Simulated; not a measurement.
# What HF and r²SCAN cost for C3H6FI

C3H6FI (SMILES CC(F)CI) has 11 atoms, and is taken here as neutral and with spin multiplicity 3, which need not be its ground state. A run at the r²SCAN-D4/def2-SVP level (112 basis functions) needed 11 s, on 2 threads of an Arm Neoverse V1.

Neighbour distances: C–I 2.15 Å, C–F 1.39 Å, C–C 1.52 Å, C–H 1.09 to 1.10 Å. Single point, run with an electronic-structure code. Settings: def2-SVP (112 functions); unrestricted; no search from other starts; core potential. r²SCAN-D4 took 11 s on 2 threads of an Arm Neoverse V1. Result: energy −515.14167 hartree.

Another geometry was used too. Neighbour distances: C–I 2.14 Å, C–F 1.40 Å, C–C 1.51 Å, C–H 1.09 Å. Single point, computed with an electronic-structure code. Settings: def2-mTZVP (130 functions); unrestricted; core potential. HF took 4.4 s on 4 threads of an Arm Neoverse V2. Result: energy −513.01958 hartree.

The r²SCAN-D4/def2-SVP run was launched with `dft run input.yaml --threads 2 --pin off --max-ram 4350MiB --events-out events.jsonl --progress --plain --runs-dir runs`.

Each time is the wall time of a single run on a host shared with other jobs, which makes it rough. The program was a development build of December 2026, and later builds may differ in speed. Unless noted, its times include a search for a lower state from other starts. Results belong to these settings; their convergence is not shown here.
